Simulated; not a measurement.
# LiSiNH2Te: results and run times by method

LiSiNH2Te has 6 atoms, and is taken here as neutral and with spin multiplicity 1. A run at the r²SCAN-D4/def2-SVP level (77 basis functions) took 2.4 s, on 1 thread of an Arm Neoverse V2.

Neighbour distances include: N–Te 1.99 Å, Li–Te 2.67 Å, Si–N 1.59 Å, Li–Si 2.63 Å. Single points, run with an electronic-structure code. Hardware for each run: 1 thread of an Arm Neoverse V2.

| Method | Basis | Energy (hartree) | Wall time | Notes |
| --- | --- | --- | --- | --- |
| r²SCAN-D4 | def2-SVP (77 functions) | −620.81139 | 2.4 s | no search from other starts; core potential |
| HF | STO-3G (48 functions) | −6894.95453 | 0.44 s |  |

No ratio is drawn from the two times, since the runs differ in settings.

The r²SCAN-D4/def2-SVP run was launched with `dft run input.yaml --threads 1 --pin off --max-ram 2610MiB --events-out events.jsonl --progress --plain --runs-dir runs`.

Each time is the wall time of a single run on a shared host, where other jobs can slow it. The times of the program are those of a development build of December 2026. Unless noted, its times include a search for a lower state from other starts. The results hold for the settings shown, and need not be converged.
